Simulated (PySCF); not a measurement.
# C5H7FO: results and run times by method

C5H7FO (SMILES CC1(O)C=C1CF) has 14 atoms, and is taken here as neutral and with spin multiplicity 1. An NMR calculation at the PBE0/pcSseg-1 level (154 basis functions) finished in 11 s in PySCF, on 1 thread of an Arm Neoverse V2. Every run below took under a minute.

Neighbour distances include: C–F 1.37 Å, C–O 1.40 Å, C–C 1.31 to 1.51 Å, O–H 0.96 Å. NMR calculation, computed with PySCF 2.14.0 (with in-house routines). Settings: pcSseg-1 (154 functions); density fitting. PBE0 took 11 s on 1 thread of an Arm Neoverse V2. Result: mean C shielding 98.6 ppm, mean H shielding 27.85 ppm, HOMO–LUMO gap 7.13 eV.

The geometry is the same as above. Single point, computed with PySCF 2.14.0 (with in-house routines). Settings: ma-def2-SVP (161 functions); density fitting; continuum solvent, dichloromethane. ωB97X-D3(BJ) took 5.8 s on 1 thread of an Arm Neoverse V2. Result: energy −369.58909 hartree, HOMO–LUMO gap 11.40 eV, dipole 2.72 D.

Times are wall-clock times, each measured once on a host shared with other jobs, which makes it rough. The results hold for the settings shown, and need not be converged.
